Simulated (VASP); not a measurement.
# Zr3Ga4N4S6: results and run times by method

The system is an interface cell of composition Zr3Ga4N4S6. A run at the r²SCAN+rVV10 level (17 atoms, 6×6×1 k mesh) finished in 3.1 h in VASP, with 1 MPI rank on an Intel Xeon.

Cell: 17 atoms, edges of 6.364, 6.364 and 21.100 Å, angles of 90°, 90° and 120°. Single points with forces and stress, computed with VASP 6.6.1. Settings: a 6×6×1 k mesh; no spin polarisation. Each run used 1 MPI rank on an Intel Xeon.

| Method | Basis | Gap (eV) | Largest force (eV/Å) | Wall time | Notes |
| --- | --- | --- | --- | --- | --- |
| PBE | PAW (Ga_d, N, S, Zr_sv), 520 eV | 0.39 | 0.128 | 77 min |  |
| r²SCAN+rVV10 | PAW (Ga_d, N, S, Zr_sv), 580 eV | 0.52 | 0.010 | 3.1 h | also fields on a grid |

No cost ratio is given, since the runs differ in settings. The time of r²SCAN+rVV10 includes a first step with PBE, which took 79 min.

Each step of the r²SCAN+rVV10 run was launched with `mpirun -np 1 vasp_std > vasp.out`.

Times are wall-clock times, each measured once on a shared host, where other jobs can slow it. Gaps lie between the cell's highest filled and lowest empty level on the k mesh. Results belong to these settings; their convergence is not shown here.
